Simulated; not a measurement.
# BaLa2O4 at 5 levels of theory: results, times and hardware

The system is a crystal of composition BaLa2O4. A run at the HSE06 level (14 atoms, 4×4×4 k mesh) took 3.1 min, on one NVIDIA H100 GPU and 2 threads of an AMD EPYC 7R13 (Zen 3). Every run below took under five minutes.

Cell: 14 atoms, space group Fd-3m, edges of 7.420 Å, angles of 120°, 120° and 90°, 20.63 Å³ per atom. Single points with forces, stress and bands on a path, computed with an electronic-structure code. Settings: no spin polarisation. Hardware for each run: one NVIDIA H100 GPU and 2 threads of an AMD EPYC 7R13 (Zen 3).

| Method | Basis | k mesh | Gap (eV) | Pressure (GPa) | Largest force (eV/Å) | Wall time | Notes |
| --- | --- | --- | --- | --- | --- | --- | --- |
| PBE | PAW, 420 eV | 6×6×6 | 3.54 | 0.8 | 0.043 | 4.3 s | also fields on a grid |
| r²SCAN | PAW, 500 eV | 6×6×6 | 3.95 | 0.0 | 0.003 | 7.6 s | also fields on a grid |
| HSE06 | PAW, 420 eV | 4×4×4 | 4.83 | −0.8 | 0.015 | 3.1 min | also fields on a grid |
| PBE0 | PAW, 420 eV | 4×4×4 | 5.55 | −0.7 | 0.011 | 3.1 min |  |

No ratio to PBE is drawn for r²SCAN, HSE06 or PBE0, since the runs differ in settings.

Starting cell: 14 atoms, space group Fd-3m, edges of 7.442 Å, angles of 120°, 120° and 89.9°, 20.81 Å³ per atom. Relaxations of cell and atoms, computed with an electronic-structure code. Settings: a 4×4×4 k mesh; no spin polarisation. Hardware for each run: one NVIDIA H100 GPU and 2 threads of an AMD EPYC 7R13 (Zen 3).

| Method | Basis | Relaxed volume (Å³/atom) | Gap (eV) | Wall time |
| --- | --- | --- | --- | --- |
| PBEsol | PAW, 420 eV | 20.08 | 3.46 | 8.8 s |
| r²SCAN | PAW, 500 eV | 20.63 | 3.95 | 5.5 s |

No cost ratio is given, since the runs differ in settings.

Times are wall-clock times, each measured once on a host shared with other jobs, which makes it rough. Other jobs may have used the GPU too. The program was a development build of December 2026, and later builds may differ in speed. Gaps are read on the k mesh, which can miss the band edges. The results hold for the settings shown, and need not be converged.
